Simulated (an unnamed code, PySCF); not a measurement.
# How long does CCSD(T) take for C3H11NSi2?

C3H11NSi2 (SMILES C=C(C)[SiH2]N[SiH3]) has 17 atoms, and is taken here as neutral and with spin multiplicity 1. A run at the CCSD(T)/def2-SVP level (147 basis functions) needed 26 s in the unnamed code, on 4 threads of an Arm Neoverse V1.

Neighbour distances include: Si–N 1.75 to 1.76 Å, Si–C 1.89 Å, C–C 1.35 to 1.51 Å, Si–H 1.50 to 1.51 Å. Single points, computed with the unnamed code. Each one ran with 4 threads of an Arm Neoverse V1.
- MP2 (def2-TZVPP, 362 functions; 14 frozen orbitals): 10 s; energy −753.41158 hartree, correlation energy −0.96571 hartree
- CCSD(T) (def2-SVP, 147 functions; 14 frozen orbitals): 26 s; energy −752.93294 hartree, correlation energy −0.89066 hartree

No cost ratio is given, since the runs differ in settings.

Another geometry was used too. Neighbour distances include: Si–N 1.73 Å, Si–C 1.89 Å, C–C 1.33 to 1.50 Å, Si–H 1.46 to 1.47 Å. TDDFT calculation with polarisability, computed with PySCF 2.14.0 (with in-house routines). Settings: def2-SVPD (216 functions); density fitting; PBE0 (6 singlets and 2 triplets). Result: lowest singlet excitation 5.94 eV, HOMO–LUMO gap 7.11 eV.

Neighbour distances include: Si–N 1.73 Å, Si–C 1.89 Å, C–C 1.33 to 1.50 Å, Si–H 1.46 to 1.47 Å. Single point, computed with the unnamed code. Settings: def2-SVP (147 functions); no search from other starts. r²SCAN-D4 took 2.1 s on 4 threads of an Arm Neoverse V1. Result: energy −754.21890 hartree.

The CCSD(T)/def2-SVP run was launched with `dft run input.yaml --threads 4 --pin off --max-ram 7830MiB --events-out events.jsonl --progress --plain --runs-dir runs`.

Each time is the wall time of a single run on a host shared with other jobs, which makes it rough. The times of the unnamed code are those of a development build of December 2026. Unless noted, its times include a search for a lower state from other starts. The results hold for the settings shown, and need not be converged.
